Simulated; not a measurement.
# Timings for CH3NaOSi: PBE, CCSD(T) and more

CH3NaOSi (SMILES OC=[SiH][Na]) has 7 atoms, and is taken here as neutral and with spin multiplicity 1. A run at the CCSD(T)/def2-TZVPP level (178 basis functions) finished in 58 s, on 2 threads of an Arm Neoverse V2. Every run below took under a minute.

Neighbour distances include: Na–Si 2.68 Å, Si–C 1.76 Å, C–O 1.36 Å, Si–H 1.52 Å. Single points, computed with an electronic-structure code. Settings: def2-TZVPP (178 functions). Each run used 2 threads of an Arm Neoverse V2.
- PBE-D4: 2.1 s; energy −566.53459 hartree
- r²SCAN-D4: 4.5 s; energy −566.80378 hartree
- B3LYP-D4: 2.7 s; energy −566.96481 hartree
- PBE0-D4: 2.6 s; energy −566.57166 hartree, HOMO–LUMO gap 2.61 eV
- ωB97M-V: 11 s; energy −566.83866 hartree
- CCSD(T) (8 frozen orbitals): 58 s; energy −566.00510 hartree, correlation energy −0.75853 hartree

On like hardware and at like settings, r²SCAN-D4 took about 2.1 times as long as PBE-D4, ωB97M-V about 5.0 times and CCSD(T) about 28 times.

The CCSD(T) run was launched with `dft run in.yaml --threads 2 --pin off --events-out ev --progress --plain --max-ram 4352MiB`.

Each time is the wall time of a single run on a shared host, where other jobs can slow it. The program was a development build of December 2026, and later builds may differ in speed. Unless noted, its times include a search for a lower state from other starts. The results hold for the settings shown, and need not be converged.
